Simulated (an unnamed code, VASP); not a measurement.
# Timings for HgTe: PBE, B3LYP and more

The system is a crystal of composition HgTe. A relaxation of cell and atoms at the B3LYP level (2 atoms, 4×4×4 k mesh) needed 50 s in the unnamed code, on one NVIDIA H100 GPU and 2 threads of an AMD EPYC 7R13 (Zen 3).

Starting cell: 2 atoms, space group Fm-3m, edges of 4.497 Å, angles of 60°, 32.16 Å³ per atom. Relaxations of cell and atoms, computed with the unnamed code. Settings: no spin polarisation.

| Method | Basis | k mesh | Relaxed volume (Å³/atom) | Gap (eV) | Wall time | Hardware |
| --- | --- | --- | --- | --- | --- | --- |
| PBE | PAW, 420 eV | 6×6×6 | 28.70 | none | 8.4 s | 1 thread, Arm Neoverse N1 |
| r²SCAN | PAW (an earlier set), 500 eV | 9×9×9 | 28.30 | none | 20 s | 2 threads, Arm Neoverse V1 |
| HF | PAW, 420 eV | 4×4×4 | 31.41 | none | 42 s | 1 × NVIDIA H100 + 2 threads, AMD EPYC 7R13 (Zen 3) |
| B3LYP | PAW, 420 eV | 4×4×4 | 31.10 | none | 50 s | 1 × NVIDIA H100 + 2 threads, AMD EPYC 7R13 (Zen 3) |
| HSE06 | PAW, 420 eV | 4×4×4 | 28.74 | none | 41 s | 1 × NVIDIA H100 + 2 threads, AMD EPYC 7R13 (Zen 3) |
| PBE0 | PAW, 420 eV | 4×4×4 | 28.69 | none | 34 s | 1 × NVIDIA H100 + 2 threads, AMD EPYC 7R13 (Zen 3) |

No ratio to PBE is drawn for the higher levels, since the runs differ in hardware and settings.

The cell is the same as at the start above. Single points, run with VASP 6.6.1. Settings: no spin polarisation.

| Method | Basis | k mesh | Gap (eV) | Pressure (GPa) | Hardware | Notes |
| --- | --- | --- | --- | --- | --- | --- |
| LDA | PAW (Hg, Te), 520 eV | 7×7×7 | none | −7.7 | 1 MPI rank, AMD EPYC 9R45 (Zen 5) | also fields on a grid |
| r²SCAN | PAW (Hg, Te), 520 eV | 7×7×7 | none | −4.9 | 1 MPI rank, AMD EPYC 9R45 (Zen 5) | also fields on a grid |
| PBE0 | PAW (Hg, Te), 450 eV | 4×4×4 | none | −4.6 | 4 MPI ranks, AMD EPYC 9R45 (Zen 5) |  |

Each step of the PBE0 (VASP) run was launched with `mpirun -np 4 vasp_std > vasp.out`.

Times are wall-clock times, each measured once on a host shared with other jobs, which makes it rough. Other jobs may have used the GPU too. The times of the unnamed code are those of a development build of December 2026. The results hold for the settings shown, and need not be converged.
